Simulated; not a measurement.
# How long does PBE0 take for TiH2S2Cl2?

TiH2S2Cl2 (SMILES [SH][Ti]([SH])([Cl])[Cl]) has 7 atoms, and is taken here as neutral and with spin multiplicity 3, which need not be its ground state. A run at the PBE0/def2-TZVPD level (250 basis functions) needed 98 s, on 2 threads of an Intel Xeon 6975P-C (Granite Rapids). Every run below took under five minutes.

Neighbour distances: Ti–Cl 2.13 Å, Ti–S 2.42 to 2.43 Å, S–H 1.35 Å. Single points, run with an electronic-structure code. Settings: unrestricted. Hardware for each run: 2 threads of an Intel Xeon 6975P-C (Granite Rapids).
- r²SCAN-D4 (def2-SVP, 113 functions; no search from other starts): 3.9 s; energy −2566.82813 hartree
- HF (STO-3G, 56 functions): 3.3 s; energy −2536.68272 hartree

No ratio is drawn from the two times, since the runs differ in settings.

Another geometry was used too. Neighbour distances: Ti–Cl 2.16 to 2.17 Å, Ti–S 2.24 to 2.25 Å, S–H 1.36 Å. Single point, run with an electronic-structure code. Settings: def2-TZVPD (250 functions); unrestricted. PBE0 took 98 s on 2 threads of an Intel Xeon 6975P-C (Granite Rapids). Result: energy −2566.84321 hartree.

The PBE0/def2-TZVPD run was launched with `dft run input.yaml --threads 2 --pin off --max-ram 5220MiB --events-out events.jsonl --progress --plain --runs-dir runs`.

Each time is the wall time of a single run on a host shared with other jobs, which makes it rough. The times of the program are those of a development build of December 2026. Unless noted, its times include a search for a lower state from other starts. Results belong to these settings; their convergence is not shown here.
